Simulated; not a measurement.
# The cost of calculations on GeTe3

GeTe3 has 4 atoms, and is taken here as neutral and with spin multiplicity 1. A run at the PBE0-D4/def2-TZVP level (198 basis functions) finished in 4.2 s, on 4 threads of an Arm Neoverse V2. Every run below took under ten seconds.

Neighbour distances: Te–Te 2.71 Å, Ge–Te 2.68 Å. Single points, run with an electronic-structure code. Settings: def2-TZVP (198 functions); no search from other starts; core potential. Each one ran with 4 threads of an Arm Neoverse V2.

| Method | Energy (hartree) | HOMO–LUMO gap (eV) | Wall time | Notes |
| --- | --- | --- | --- | --- |
| PBE-D4 | −2880.87736 | 1.42 | 2.3 s | started from an earlier run |
| r²SCAN-D4 | −2881.49359 | 1.63 | 5.5 s | started from an earlier run |
| PBE0-D4 | −2880.96874 | 2.85 | 4.2 s |  |

No ratio to PBE-D4 is drawn for r²SCAN-D4 or PBE0-D4, because of different settings or a start from an earlier run.

The PBE0-D4 run was launched with `dft run in.yaml --threads 4 --pin off --events-out ev --progress --plain --max-ram 4787MiB`.

Times are wall-clock times, each measured once on a shared host, where other jobs can slow it. The program was a development build of December 2026, and later builds may differ in speed. The results hold for the settings shown, and need not be converged.
